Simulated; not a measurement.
# Timings for InBGeH4Cl: MP2 and CCSD(T)

InBGeH4Cl has 8 atoms, and is taken here with a charge of +1 and with spin multiplicity 1. A run at the CCSD(T)/def2-SVP level (110 basis functions) finished in 11 s, on 2 threads of an Intel Xeon 6975P-C (Granite Rapids). Every run below took under a minute.

Neighbour distances include: In–Cl 2.82 Å, B–Ge 2.30 Å, B–Cl 1.85 Å, Ge–H 1.58 to 1.84 Å. Single points, run with an electronic-structure code. Settings: core potential. Each run used 2 threads of an Intel Xeon 6975P-C (Granite Rapids).

| Method | Basis | Energy (hartree) | Correlation energy (hartree) | Wall time | Notes |
| --- | --- | --- | --- | --- | --- |
| MP2 | def2-TZVPP (227 functions) | −2751.74422 | −0.81772 | 6.3 s | 19 frozen orbitals |
| CCSD(T) | def2-SVP (110 functions) | −2751.05542 | −0.58054 | 11 s | 19 frozen orbitals |

No cost ratio is given, since the runs differ in settings.

The CCSD(T)/def2-SVP run was launched with `dft run input.yaml --threads 2 --pin off --max-ram 4350MiB --events-out events.jsonl --progress --plain --runs-dir runs`.

Times are wall-clock times, each measured once on a shared host, where other jobs can slow it. The program was a development build of December 2026, and later builds may differ in speed. Unless noted, its times include a search for a lower state from other starts. Results belong to these settings; their convergence is not shown here.
